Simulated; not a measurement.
# Timings for MgZn7O8: LDA, r²SCAN and more

The system is a crystal of composition MgZn7O8. A relaxation of cell and atoms at the r²SCAN level (16 atoms, 6×6×6 k mesh) took 3.0 min, on 8 threads of an Intel Xeon Platinum 8259CL (Cascade Lake). Every run below took under five minutes.

Starting cell: 16 atoms, space group Cm, edges of 6.127, 6.127 and 6.507 Å, angles of 105.4°, 105.4° and 115.8°, 11.90 Å³ per atom. Relaxations of cell and atoms, computed with an electronic-structure code. Settings: no spin polarisation.

| Method | Basis | k mesh | Relaxed volume (Å³/atom) | Gap (eV) | Wall time | Hardware | Notes |
| --- | --- | --- | --- | --- | --- | --- | --- |
| LDA | PAW (an earlier set), 420 eV | 6×6×6 | 11.35 | 1.09 | 77 s | 8 threads, Intel Xeon 6975P-C (Granite Rapids) |  |
| PBEsol | PAW (an earlier set), 420 eV | 6×6×6 | 11.80 | 0.99 | 67 s | 8 threads, Intel Xeon 6975P-C (Granite Rapids) |  |
| r²SCAN | PAW (an earlier set), 500 eV | 6×6×6 | 11.81 | 1.54 | 3.0 min | 8 threads, Intel Xeon Platinum 8259CL (Cascade Lake) |  |
| r²SCAN | PAW (an earlier set), 600 eV | 8×8×8 | 11.81 | 1.54 | 4.2 min | 8 threads, Intel Xeon 6975P-C (Granite Rapids) | also fields on a grid |

No ratio to LDA is drawn for r²SCAN (6×6×6 mesh) or r²SCAN (8×8×8 mesh), since the runs differ in hardware or settings.

The r²SCAN (6×6×6 mesh) run was launched with `dft run input.yaml --threads 8 --pin off --max-ram 24576MiB --backend cpu --events-out ev --progress --plain --runs-dir out`.

Times are wall-clock times, each measured once on a host shared with other jobs, which makes it rough. The program was a development build of December 2026, and later builds may differ in speed. Gaps are read on the k mesh, which can miss the band edges. Results belong to these settings; their convergence is not shown here.
